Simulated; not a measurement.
# CH6AlGaSi at 4 levels of theory: results, times and hardware

CH6AlGaSi has 10 atoms, and is taken here as neutral and with spin multiplicity 1. A run at the CCSD(T)/def2-SVP level (112 basis functions) took 11 s, on 2 threads of an Arm Neoverse V1.

Neighbour distances include: Ga–C 2.07 Å, Si–C 1.87 Å, Al–C 1.93 Å, Si–H 1.50 to 1.52 Å. Single points, run with an electronic-structure code. Each run used 2 threads of an Arm Neoverse V1.

| Method | Basis | Energy (hartree) | Correlation energy (hartree) | HOMO–LUMO gap (eV) | Dipole (D) | Wall time | Notes |
| --- | --- | --- | --- | --- | --- | --- | --- |
| PBE0 | def2-TZVPD (231 functions) | −2497.95708 | – | 4.37 | 1.18 | 13 s | also forces |
| MP2 | def2-TZVPP (247 functions) | −2496.06742 | −0.58941 | – | – | 11 s | 20 frozen orbitals |
| CCSD(T) | def2-SVP (112 functions) | −2495.56577 | −0.56742 | – | – | 11 s | 20 frozen orbitals |

No ratio to PBE0/def2-TZVPD is drawn for MP2/def2-TZVPP or CCSD(T)/def2-SVP, since the runs differ in settings.

Another geometry was used too. Neighbour distances include: Ga–C 2.18 Å, Si–C 1.91 Å, Al–C 1.97 Å, Si–H 1.47 to 1.50 Å. Single point, run with an electronic-structure code. Settings: def2-SVP (112 functions); no search from other starts. r²SCAN-D4 took 2.8 s on 2 threads of an Arm Neoverse V1. Result: energy −2497.91942 hartree.

The CCSD(T)/def2-SVP run was launched with `dft run input.yaml --threads 2 --pin off --max-ram 4350MiB --events-out events.jsonl --progress --plain --runs-dir runs`.

Times are wall-clock times, each measured once on a shared host, where other jobs can slow it. The times of the program are those of a development build of December 2026. Unless noted, its times include a search for a lower state from other starts. Results belong to these settings; their convergence is not shown here.
